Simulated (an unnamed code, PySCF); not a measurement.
# How long does PBE0 take for CH6Cl2GeSi?

CH6Cl2GeSi (SMILES Cl[SiH2][CH2][GeH2][Cl]) has 11 atoms, and is taken here as neutral and with spin multiplicity 1. An NMR calculation at the PBE0/pcSseg-1 level (160 basis functions) took 36 s in PySCF, on 1 thread of an Arm Neoverse N1.

Neighbour distances include: Ge–Cl 2.10 Å, Ge–C 1.98 Å, Si–Cl 2.01 Å, Si–C 1.90 Å. Single points, computed with the unnamed code. Each run used 2 threads of an Arm Neoverse V2.
- r²SCAN-D4 (def2-SVP, 130 functions; no search from other starts): energy −3327.92286 hartree
- HF (STO-3G, 56 functions): energy −3287.57160 hartree

Neighbour distances include: Ge–Cl 2.10 Å, Ge–C 1.98 Å, Si–Cl 2.01 Å, Si–C 1.90 Å. NMR calculation with field gradients, computed with PySCF 2.14.0 (with in-house routines). Settings: pcSseg-1 (160 functions); density fitting. PBE0 took 36 s on 1 thread of an Arm Neoverse N1. Result: mean C shielding 179.1 ppm, mean H shielding 27.92 ppm, HOMO–LUMO gap 8.74 eV.

The r²SCAN-D4/def2-SVP run was launched with `dft run input.yaml --threads 2 --pin off --max-ram 4350MiB --events-out events.jsonl --progress --plain --runs-dir runs`.

Times are wall-clock times, each measured once on a shared host, where other jobs can slow it. The results hold for the settings shown, and need not be converged.
